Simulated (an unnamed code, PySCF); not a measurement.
The cost of calculations on C4H11PS

C4H11PS (SMILES CSCP(C)C) has 17 atoms, and is taken here as neutral and with spin multiplicity 1.

Neighbour distances: C–S 1.81 to 1.82 Å, C–P 1.85 to 1.87 Å, C–H 1.08 to 1.09 Å. Single points, run with the unnamed code. Each run used 4 threads of an Arm Neoverse V1.

Method     Basis                     Energy (hartree)  Wall time  Notes
r²SCAN-D4  def2-SVP (147 functions)  −898.09043        2.2 s      no search from other starts
HF         STO-3G (49 functions)     −886.15381        0.20 s

No cost ratio is given, since the runs differ in settings.

Another geometry was used too. Neighbour distances: C–S 1.81 Å, C–P 1.84 to 1.87 Å, C–H 1.10 Å. NMR calculation, run with PySCF 2.14.0 (with in-house routines). Settings: pcSseg-1 (171 functions); density fitting; continuum solvent, methanol; PBE0. Result: mean C shielding 162.7 ppm, mean H shielding 29.69 ppm, HOMO–LUMO gap 7.28 eV.

The r²SCAN-D4/def2-SVP run was launched with:
    dft run input.yaml --threads 4 --pin off --max-ram 7830MiB --events-out events.jsonl --progress --plain --runs-dir runs

Times are wall-clock times, each measured once on a shared host, where other jobs can slow it. The unnamed code was a development build of December 2026, and later builds may differ in speed. Unless noted, its times include a search for a lower state from other starts. The results hold for the settings shown, and need not be converged.
